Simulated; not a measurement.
# C2H5BS at 11 levels of theory: results, times and hardware

C2H5BS (SMILES CBC=S) has 9 atoms, and is taken here as neutral and with spin multiplicity 1. A run at the CCSD(T)/def2-TZVPP level (205 basis functions) needed 56 s, on 2 threads of an Arm Neoverse V2. Every run below took under a minute.

Neighbour distances: C–S 1.62 Å, B–C 1.53 to 1.57 Å, C–H 1.09 to 1.10 Å, B–H 1.20 Å. Single points, run with an electronic-structure code. Hardware for each run: 2 threads of an Arm Neoverse V2.

| Method | Basis | Energy (hartree) | Correlation energy (hartree) | HOMO–LUMO gap (eV) | Dipole (D) | Wall time | Notes |
| --- | --- | --- | --- | --- | --- | --- | --- |
| LDA | def2-TZVPP (205 functions) | −499.86939 | – | 2.23 | – | 1.1 s |  |
| BLYP-D4 | def2-TZVPP (205 functions) | −502.23814 | – | 2.32 | – | 1.9 s |  |
| B97M-V | def2-TZVPP (205 functions) | −502.19201 | – | 2.73 | – | 8.5 s |  |
| r²SCAN-D4 | def2-TZVPP (205 functions) | −502.18492 | – | 2.61 | 1.44 | 4.7 s | also forces |
| CAM-B3LYP-D4 | def2-TZVPP (205 functions) | −502.22489 | – | 6.84 | – | 3.1 s |  |
| HSE06-D4 | def2-TZVPP (205 functions) | −501.99282 | – | 3.60 | – | 2.8 s |  |
| PBE0-D4 | def2-TZVPP (205 functions) | −502.00720 | – | 4.38 | – | 2.6 s |  |
| PBE-QIDH | def2-TZVPP (205 functions) | −501.89770 | – | – | – | 5.5 s | 8 frozen orbitals |
| MP2 | def2-QZVPP (391 functions) | −501.54139 | −0.65148 | – | – | 21 s | 8 frozen orbitals |
| RPA@PBE | def2-TZVPP (205 functions) | −501.87382 | −1.04652 | – | – | 6.0 s | 8 frozen orbitals |
| CCSD(T) | def2-TZVPP (205 functions) | −501.55813 | −0.68413 | – | – | 56 s | 8 frozen orbitals |

At the same numerical settings on the same kind of machine, PBE-QIDH/def2-TZVPP took about 4.8 times as long as LDA/def2-TZVPP, RPA@PBE/def2-TZVPP about 5.2 times and CCSD(T)/def2-TZVPP about 49 times. No ratio to LDA/def2-TZVPP is drawn for r²SCAN-D4/def2-TZVPP or MP2/def2-QZVPP, since the runs differ in settings.

The CCSD(T)/def2-TZVPP run was launched with `dft run in.yaml --threads 2 --pin off --events-out ev --progress --plain --max-ram 4352MiB`.

Each time is the wall time of a single run on a host shared with other jobs, which makes it rough. The times of the program are those of a development build of December 2026. Unless noted, its times include a search for a lower state from other starts. The results hold for the settings shown, and need not be converged.
